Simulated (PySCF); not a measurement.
# The cost of calculations on C4H6N2S

C4H6N2S has 13 atoms, and is taken here as neutral and with spin multiplicity 1. An NMR calculation at the PBE0/pcSseg-1 level (156 basis functions) needed 18 s in PySCF, on 1 thread of an Arm Neoverse V1. Every run below took under a minute.

Neighbour distances include: C–S 1.65 to 1.78 Å, N–N 1.29 Å, C–N 1.33 to 1.36 Å, C–C 1.46 to 1.48 Å. No bond of normal length joins C4H4N2S, H and H, which come within 1.34 Å. TDDFT calculation with polarisability, run with PySCF 2.14.0 (with in-house routines). Settings: def2-SVPD (195 functions); density fitting. CAM-B3LYP (5 singlets and 2 triplets) took 35 s on 1 thread of an Arm Neoverse V1. Result: lowest singlet excitation 4.39 eV, HOMO–LUMO gap 7.89 eV.

The geometry is the same as above. NMR calculation with field gradients, run with PySCF 2.14.0 (with in-house routines). Settings: pcSseg-1 (156 functions); density fitting. PBE0 took 18 s on 1 thread of an Arm Neoverse V1. Result: mean C shielding 76.1 ppm, mean H shielding 25.13 ppm, HOMO–LUMO gap 5.64 eV.

Times are wall-clock times, each measured once on a shared host, where other jobs can slow it. The results hold for the settings shown, and need not be converged.
